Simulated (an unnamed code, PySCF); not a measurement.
# Timings for C6H6FN: r²SCAN, CCSD(T) and more

C6H6FN (SMILES FCc1cccnc1) has 14 atoms, and is taken here as neutral and with spin multiplicity 1. A run at the CCSD(T)/def2-SVP level (142 basis functions) finished in 31 s in the unnamed code, on 4 threads of an Arm Neoverse V1.

Neighbour distances: C–F 1.38 Å, C–N 1.34 Å, C–C 1.40 to 1.51 Å, C–H 1.10 to 1.11 Å. Single points, computed with the unnamed code. Hardware for each run: 4 threads of an Arm Neoverse V1.
- MP2 (def2-TZVPP, 332 functions; 8 frozen orbitals): 9.0 s; energy −386.11665 hartree, correlation energy −1.39620 hartree
- CCSD(T) (def2-SVP, 142 functions; 8 frozen orbitals): 31 s; energy −385.49848 hartree, correlation energy −1.21619 hartree

No cost ratio is given, since the runs differ in settings.

Another geometry was used too. Neighbour distances: C–F 1.37 Å, C–N 1.32 Å, C–C 1.38 to 1.50 Å, C–H 1.08 to 1.10 Å. NMR calculation, run with PySCF 2.14.0 (with in-house routines). Settings: pcSseg-1 (166 functions); density fitting; continuum solvent, water; B3LYP. Result: mean C shielding 47.8 ppm, mean H shielding 24.18 ppm, HOMO–LUMO gap 6.27 eV.

Another geometry was used too. Neighbour distances: C–F 1.37 Å, C–N 1.32 Å, C–C 1.39 to 1.50 Å, C–H 1.08 to 1.10 Å. Single point, run with the unnamed code. Settings: def2-SVP (142 functions); no search from other starts. r²SCAN-D4 took 1.8 s on 4 threads of an Arm Neoverse V1. Result: energy −386.33266 hartree.

The CCSD(T)/def2-SVP run was launched with `dft run input.yaml --threads 4 --pin off --max-ram 7830MiB --events-out events.jsonl --progress --plain --runs-dir runs`.

Times are wall-clock times, each measured once on a shared host, where other jobs can slow it. The unnamed code was a development build of December 2026, and later builds may differ in speed. Unless noted, its times include a search for a lower state from other starts. Results belong to these settings; their convergence is not shown here.
